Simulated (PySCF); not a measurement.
# How long does B3LYP take for YbH2OI3?

YbH2OI3 has 7 atoms, and is taken here with a charge of −1 and with spin multiplicity 1. A run at the B3LYP level (133 basis functions) finished in 20 s in PySCF, on 4 threads of an Intel Xeon at 2.5 GHz (Skylake/Cascade Lake), building on an earlier run. Every run below took under a minute.

Neighbour distances: Yb–I 3.05 to 3.11 Å, Yb–O 2.49 Å, O–H 0.97 Å. Single points with forces, run with PySCF 2.14.0. Settings: Yb lcecp-0-SVP with ECP60, I def2-SVP with ECP28, O def2-SVP, H def2-SVP (133 functions); density fitting; 14 f electrons in the core, outside the multiplicity; started from an earlier run. Each run used 4 threads of an Intel Xeon at 2.5 GHz (Skylake/Cascade Lake).
- r²SCAN: 24 s; energy −1003.15207 hartree, HOMO–LUMO gap 4.80 eV
- B3LYP: 20 s; energy −1003.12449 hartree, HOMO–LUMO gap 5.31 eV

No cost ratio is given, because of a start from an earlier run.

The B3LYP run was launched with `OMP_NUM_THREADS=4 python run.py`.

Times are wall-clock times, each measured once on a shared host, where other jobs can slow it. Results belong to these settings; their convergence is not shown here.
